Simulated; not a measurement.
# Timings for CdZnO2: PBE and r²SCAN

The system is a crystal of composition CdZnO2. A run at the r²SCAN level (16 atoms, 6×6×6 k mesh) needed 2.4 min, on 1 thread of an Intel Xeon 6975P-C (Granite Rapids).

Cell: 16 atoms, space group Pna2_1, edges of 5.972, 6.966 and 5.543 Å, angles of 90°, 14.41 Å³ per atom. Single points, computed with an electronic-structure code. Settings: a 6×6×6 k mesh; no spin polarisation. Each one ran with 1 thread of an Intel Xeon 6975P-C (Granite Rapids).
- PBE (plane waves to 420 eV with PAW; started from an earlier run; also bands on a path): 3.6 min; gap 0.11 eV
- r²SCAN (plane waves to 500 eV with PAW; also forces and stress): 2.4 min; gap 0.47 eV, pressure −4.7 GPa, largest force 0.045 eV/Å

No cost ratio is given, since the runs differ in settings.

The r²SCAN run was launched with `dft run input.yaml --threads 1 --pin off --max-ram 2560MiB --backend cpu --events-out ev --progress --plain --runs-dir out`.

Times are wall-clock times, each measured once on a host shared with other jobs, which makes it rough. The times of the program are those of a development build of December 2026. Gaps are read on the k mesh, which can miss the band edges. Results belong to these settings; their convergence is not shown here.
